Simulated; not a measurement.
Al2B at 10 levels of theory: results, times and hardware

Al2B has 3 atoms, and is taken here with a charge of +1 and with spin multiplicity 5, which need not be its ground state. A run at the CCSD(T)/def2-TZVPP level (115 basis functions) needed 1.7 s, on 4 threads of an Arm Neoverse V2, building on an earlier run. Every run below took under ten seconds.

Neighbour distances: Al–B 2.01 Å. Single points, run with an electronic-structure code. Settings: unrestricted; no search from other starts; started from an earlier run. Each run used 4 threads of an Arm Neoverse V2.

Method        Basis                       Energy (hartree)  Correlation energy (hartree)  Wall time  Notes
BLYP-D4       def2-TZVP (105 functions)   −509.31584        –                             1.0 s
PBE-D4        def2-TZVP (105 functions)   −508.99712        –                             0.75 s
r²SCAN-D4     def2-TZVP (105 functions)   −509.23405        –                             2.0 s
HF            def2-TZVP (105 functions)   −508.18636        –                             0.35 s
CAM-B3LYP-D4  def2-TZVP (105 functions)   −509.28192        –                             1.1 s
LC-ωPBE       def2-TZVP (105 functions)   −509.08367        –                             1.1 s
ωB97M-V       def2-TZVP (105 functions)   −509.25524        –                             2.9 s
MP2           def2-TZVP (105 functions)   −508.31321        −0.12685                      0.40 s     11 frozen orbitals
RPA@PBE       def2-TZVP (105 functions)   −508.45831        −0.30395                      1.1 s      11 frozen orbitals
CCSD(T)       def2-TZVPP (115 functions)  −508.35041        −0.16393                      1.7 s      11 frozen orbitals

No ratio to PBE-D4/def2-TZVP is drawn for the higher levels, because of different settings or a start from an earlier run.

The CCSD(T)/def2-TZVPP run was launched with:
    dft run in.yaml --threads 4 --pin off --events-out ev --progress --plain --max-ram 3916MiB

Times are wall-clock times, each measured once on a host shared with other jobs, which makes it rough. The times of the program are those of a development build of December 2026. The results hold for the settings shown, and need not be converged.
